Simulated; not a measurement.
# C2OP: results and run times by method

C2OP (SMILES O=C=C=[P]) has 4 atoms, and is taken here as neutral and with spin multiplicity 2. A run at the MP2/def2-TZVPP level (135 basis functions) took 9.3 s, on 1 thread of an Arm Neoverse V2. Every run below took under a minute.

Neighbour distances: C–P 1.60 Å, C–O 1.17 Å, C–C 1.29 Å. Single points, computed with an electronic-structure code. Settings: unrestricted. Hardware for each run: 1 thread of an Arm Neoverse V2.

| Method | Basis | Energy (hartree) | Correlation energy (hartree) | Dipole (D) | Wall time | Notes |
| --- | --- | --- | --- | --- | --- | --- |
| PBE0 | def2-TZVPD (157 functions) | −492.46911 | – | 1.34 | 8.7 s | also forces |
| MP2 | def2-TZVPP (135 functions) | −491.93665 | −0.60649 | – | 9.3 s | 8 frozen orbitals |
| CCSD(T) | def2-SVP (60 functions) | −491.58390 | −0.55034 | – | 3.6 s | 8 frozen orbitals |

No ratio to PBE0/def2-TZVPD is drawn for MP2/def2-TZVPP or CCSD(T)/def2-SVP, since the runs differ in settings. ⟨S²⟩ of the unrestricted determinant reaches 1.29, against 0.75 for a pure spin state. The T1 diagnostic reaches 0.058, so coupled cluster is less dependable here than usual.

Another geometry was used too. Neighbour distances: C–P 1.62 Å, C–O 1.17 Å, C–C 1.27 Å. Single point, computed with an electronic-structure code. Settings: def2-SVP (60 functions); unrestricted; no search from other starts. r²SCAN-D4 took 14 s on 1 thread of an Arm Neoverse V2. Result: energy −492.37610 hartree.

The MP2/def2-TZVPP run was launched with `dft run input.yaml --threads 1 --pin off --max-ram 2610MiB --events-out events.jsonl --progress --plain --runs-dir runs`.

Times are wall-clock times, each measured once on a shared host, where other jobs can slow it. The program was a development build of December 2026, and later builds may differ in speed. Unless noted, its times include a search for a lower state from other starts. The results hold for the settings shown, and need not be converged.
